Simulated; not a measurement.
# YAgS2 at 2 levels of theory: results, times and hardware

The system is a crystal of composition YAgS2. A run at the r²SCAN level (4 atoms, 8×8×4 k mesh) needed 32 s, on 1 thread of an Intel Xeon at 2.7 GHz, building on an earlier run. Every run below took under five minutes.

Cell: 4 atoms, space group Cm, edges of 3.988, 3.988 and 7.306 Å, angles of 105.5°, 105.5° and 60.1°, 23.96 Å³ per atom. Single points, computed with an electronic-structure code. Settings: an 8×8×4 k mesh; no spin polarisation. Each run used 1 thread of an Intel Xeon at 2.7 GHz.
- PBE (plane waves to 420 eV with PAW; also forces, stress, bands on a path, DOS, Bader charges, populations and fields on a grid): 2.1 min; gap 1.63 eV, pressure 0.0 GPa
- r²SCAN (plane waves to 500 eV with PAW; started from an earlier run; also analysis of states): 32 s; gap 2.01 eV

No ratio is drawn from the two times, since the runs differ in settings.

The r²SCAN run was launched with `dft run input.yaml --threads 1 --pin off --max-ram 2560MiB --backend cpu --events-out ev --progress --plain --runs-dir out`.

Each time is the wall time of a single run on a host shared with other jobs, which makes it rough. The program was a development build of December 2026, and later builds may differ in speed. Gaps are read on the k mesh, which can miss the band edges. Results belong to these settings; their convergence is not shown here.
